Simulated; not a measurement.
# The cost of calculations on BPH6

BPH6 has 8 atoms, and is taken here as neutral and with spin multiplicity 1. A run at the CCSD(T)/def2-TZVPP level (157 basis functions) needed 9.5 s, on 2 threads of an Intel Xeon Platinum 8375C (Ice Lake).

Neighbour distances: B–P 2.20 Å, P–H 1.42 to 1.54 Å, B–H 1.20 to 1.38 Å. Single points, run with an electronic-structure code. Each one ran with 2 threads of an Intel Xeon Platinum 8375C (Ice Lake).

| Method | Basis | Energy (hartree) | Correlation energy (hartree) | HOMO–LUMO gap (eV) | Wall time | Notes |
| --- | --- | --- | --- | --- | --- | --- |
| BLYP-D4 | def2-TZVPP (157 functions) | −369.74351 | – | – | 1.3 s |  |
| PBE-D4 | def2-TZVPP (157 functions) | −369.55565 | – | – | 1.2 s |  |
| B97M-V | def2-TZVPP (157 functions) | −369.68841 | – | – | 4.5 s |  |
| r²SCAN-D4 | def2-TZVPP (157 functions) | −369.71852 | – | – | 2.1 s |  |
| B3LYP-D4 | def2-TZVPP (157 functions) | −369.80602 | – | – | 1.4 s |  |
| PBE0-D4 | def2-TZVPP (157 functions) | −369.59623 | – | 7.67 | 1.8 s |  |
| ωB97M-V | def2-TZVPP (157 functions) | −369.70240 | – | – | 4.8 s |  |
| PBE-QIDH | def2-TZVPP (157 functions) | −369.50020 | – | – | 3.2 s | 6 frozen orbitals |
| MP2 | def2-QZVPP (307 functions) | −369.20110 | −0.33588 | – | 11 s | 6 frozen orbitals |
| RPA@PBE | def2-TZVPP (157 functions) | −369.43354 | −0.60886 | – | 2.1 s | 6 frozen orbitals |
| CCSD(T) | def2-TZVPP (157 functions) | −369.22637 | −0.37298 | – | 9.5 s | 6 frozen orbitals |

On like hardware and at like settings, PBE-QIDH/def2-TZVPP took about 2.5 times as long as PBE-D4/def2-TZVPP, RPA@PBE/def2-TZVPP about 1.6 times and CCSD(T)/def2-TZVPP about 7.6 times. No ratio to PBE-D4/def2-TZVPP is drawn for MP2/def2-QZVPP, since the runs differ in settings.

The CCSD(T)/def2-TZVPP run was launched with `dft run in.yaml --threads 2 --pin off --events-out ev --progress --plain --max-ram 4352MiB`.

Times are wall-clock times, each measured once on a host shared with other jobs, which makes it rough. The times of the program are those of a development build of December 2026. Unless noted, its times include a search for a lower state from other starts. Results belong to these settings; their convergence is not shown here.
